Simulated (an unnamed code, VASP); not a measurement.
# Cs2GeSe3 at 2 levels of theory: results, times and hardware

The system is a crystal of composition Cs2GeSe3. A relaxation of cell and atoms at the r²SCAN+rVV10 level (6 atoms, 6×4×4 k mesh) finished in 10 min in the unnamed code, on 2 threads of an Arm Neoverse V2.

Starting cell: 6 atoms, space group Pm, edges of 4.970, 5.212 and 8.089 Å, angles of 90°, 90.7° and 90°, 34.92 Å³ per atom. Relaxation of cell and atoms, computed with the unnamed code. Further output: fields on a grid. Settings: plane waves to 500 eV with PAW; a 6×4×4 k mesh; no spin polarisation. r²SCAN+rVV10 took 10 min on 2 threads of an Arm Neoverse V2. Result: relaxed volume 35.87 Å³/atom, no gap.

The cell is the same as at the start above. Single point with forces, stress and fields on a grid, computed with VASP 6.6.1. Settings: plane waves to 500 eV with PAW (Cs_sv, Ge_d, Se); a 4×4×2 k mesh; no spin polarisation; PBEsol with 1 MPI rank on an Intel Xeon. Result: no gap, pressure 0.1 GPa, largest force 0.045 eV/Å.

The r²SCAN+rVV10 run was launched with `dft run input.yaml --threads 2 --pin off --max-ram 2211MiB --backend cpu --events-out ev --progress --plain --runs-dir out`.

Each time is the wall time of a single run on a shared host, where other jobs can slow it. The times of the unnamed code are those of a development build of December 2026. Results belong to these settings; their convergence is not shown here.
